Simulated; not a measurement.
# The cost of calculations on C4H11N

C4H11N has 16 atoms, and is taken here with a charge of +1 and with spin multiplicity 2. A run at the CCSD(T)/def2-SVP level (125 basis functions) finished in 22 s, on 8 threads of an Arm Neoverse V2. Every run below took under a minute.

Neighbour distances: C–N 1.46 to 1.51 Å, C–H 1.09 to 1.10 Å. Single points, computed with an electronic-structure code. Settings: def2-SVP (125 functions); unrestricted. Each run used 8 threads of an Arm Neoverse V2.

| Method | Energy (hartree) | Correlation energy (hartree) | Wall time | Notes |
| --- | --- | --- | --- | --- |
| PBE | −213.01771 | – | 1.0 s |  |
| SVWN5 | −211.34695 | – | 0.56 s |  |
| r²SCAN | −213.18571 | – | 2.3 s |  |
| HF | −211.89131 | – | 0.54 s |  |
| B3LYP | −213.32214 | – | 1.3 s |  |
| PBE0-D4 | −213.06916 | – | 1.3 s |  |
| ωB97M-V | −213.18392 | – | 4.5 s |  |
| B2PLYP | −213.06673 | – | 1.6 s | 5 frozen orbitals |
| MP2 | −212.61031 | −0.71899 | 0.67 s | 5 frozen orbitals |
| RPA@PBE | −213.07679 | −1.22300 | 1.7 s | 5 frozen orbitals |
| CCSD(T) | −212.70444 | −0.81312 | 22 s | 5 frozen orbitals |

No ratio to PBE is drawn for the higher levels, because of different settings or searches for a lower state. MP2 gives 88 % of the correlation energy of CCSD(T).

The CCSD(T) run was launched with `dft run input.yaml --threads 8 --pin off --max-ram 17400MiB --events-out events.jsonl --progress --plain --runs-dir runs`.

Each time is the wall time of a single run on a host shared with other jobs, which makes it rough. The times of the program are those of a development build of December 2026. Unless noted, its times include a search for a lower state from other starts. Results belong to these settings; their convergence is not shown here.
